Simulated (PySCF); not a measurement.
# C2H3DyN at 2 levels of theory: results, times and hardware

C2H3DyN has 7 atoms, and is taken here with a charge of +3 and with spin multiplicity 1. A run at the M06-L level (90 basis functions) took 5.8 s in PySCF, on 2 threads of an Arm Neoverse V1, building on an earlier run.

Neighbour distances include: Dy–N 2.12 Å, Dy–C 3.31 Å, C–N 1.19 Å, C–C 1.40 Å. Single points with forces, computed with PySCF 2.14.0. Settings: Dy lcecp-1-SVP with ECP55, N def2-SVP, C def2-SVP, H def2-SVP (90 functions); density fitting; 9 f electrons in the core, outside the multiplicity; started from an earlier run. Hardware for each run: 2 threads of an Arm Neoverse V1.
- BLYP: 4.0 s; energy −168.41051 hartree, HOMO–LUMO gap 3.42 eV
- M06-L: 5.8 s; energy −168.48887 hartree, HOMO–LUMO gap 4.17 eV

No ratio is drawn from the two times, because of a start from an earlier run.

The M06-L run was launched with `OMP_NUM_THREADS=2 python run.py`.

Times are wall-clock times, each measured once on a shared host, where other jobs can slow it. The results hold for the settings shown, and need not be converged.
